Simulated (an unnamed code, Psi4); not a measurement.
# GeIF3: results and run times by method

GeIF3 (SMILES [F][Ge]([F])([F])[I]) has 5 atoms, and is taken here as neutral and with spin multiplicity 1. A run at the CCSD(T)/def2-TZVPP level (191 basis functions) needed 2.0 min in the unnamed code, on 4 threads of an Arm Neoverse V2.

Neighbour distances: Ge–I 2.44 Å, Ge–F 1.71 Å. Single points, computed with the unnamed code. Settings: core potential. Hardware for each run: 4 threads of an Arm Neoverse V2.

| Method | Basis | Energy (hartree) | Correlation energy (hartree) | HOMO–LUMO gap (eV) | Dipole (D) | Wall time | Notes |
| --- | --- | --- | --- | --- | --- | --- | --- |
| BLYP-D4 | def2-TZVPP (191 functions) | −2674.53181 | – | 4.29 | – | 1.3 s |  |
| revPBE-D4 | def2-TZVPP (191 functions) | −2674.32143 | – | 4.50 | – | 1.2 s |  |
| B97M-V | def2-TZVPP (191 functions) | −2674.02642 | – | 5.12 | – | 5.5 s |  |
| r²SCAN-D4 | def2-TZVPP (191 functions) | −2674.53007 | – | 5.01 | 2.39 | 3.0 s | also forces |
| HSE06-D4 | def2-TZVPP (191 functions) | −2673.99715 | – | 5.83 | – | 2.3 s |  |
| LC-ωPBE | def2-TZVPP (191 functions) | −2674.13793 | – | 11.50 | – | 1.7 s |  |
| PBE0-D4 | def2-TZVPP (191 functions) | −2674.00960 | – | 6.59 | – | 2.1 s |  |
| PBE-QIDH | def2-TZVPP (191 functions) | −2673.49703 | – | – | – | 3.8 s | 16 frozen orbitals |
| MP2 | def2-QZVPP (342 functions) | −2672.69502 | −1.98904 | – | – | 11 s | 16 frozen orbitals |
| RPA@PBE | def2-TZVPP (191 functions) | −2672.62279 | −2.06076 | – | – | 3.4 s | 16 frozen orbitals |
| CCSD(T) | def2-TZVPP (191 functions) | −2672.13342 | −1.48594 | – | – | 2.0 min | 16 frozen orbitals |

With matching settings and hardware, PBE-QIDH/def2-TZVPP took about 2.9 times as long as BLYP-D4/def2-TZVPP, RPA@PBE/def2-TZVPP about 2.6 times and CCSD(T)/def2-TZVPP about 94 times. No ratio to BLYP-D4/def2-TZVPP is drawn for r²SCAN-D4/def2-TZVPP or MP2/def2-QZVPP, since the runs differ in settings.

Neighbour distances: Ge–I 2.44 Å, Ge–F 1.71 Å. Single points, computed with Psi4 1.11. Settings: density fitting; core potential. Each run used 2 threads of an Intel Xeon Platinum 8259CL (Cascade Lake).

| Method | Basis | Energy (hartree) | Correlation energy (hartree) | HOMO–LUMO gap (eV) | Dipole (D) | Notes |
| --- | --- | --- | --- | --- | --- | --- |
| PBE-D4 | def2-TZVPP (191 functions) | −2673.93661 | – | 4.43 | 2.36 |  |
| r²SCAN-D4 | def2-TZVPP (191 functions) | −2674.52972 | – | 5.01 | 2.39 |  |
| ωB97M-V | def2-TZVPP (191 functions) | −2674.34200 | – | 10.79 | 2.49 |  |
| MP2 | def2-QZVPP (342 functions) | −2672.69448 | −1.98865 | – | – | 16 frozen orbitals; density fitting for correlation |
| CCSD(T) | def2-TZVPP (191 functions) | −2672.13399 | −1.48663 | – | – | 16 frozen orbitals; density fitting for correlation |

No ratio to PBE-D4/def2-TZVPP is drawn for the higher levels, since the runs differ in settings.

The CCSD(T)/def2-TZVPP (unnamed code) run was launched with `dft run in.yaml --threads 4 --pin off --events-out ev --progress --plain --max-ram 10444MiB`.

Times are wall-clock times, each measured once on a shared host, where other jobs can slow it. The times of the unnamed code are those of a development build of December 2026. Unless noted, its times include a search for a lower state from other starts. The results hold for the settings shown, and need not be converged.
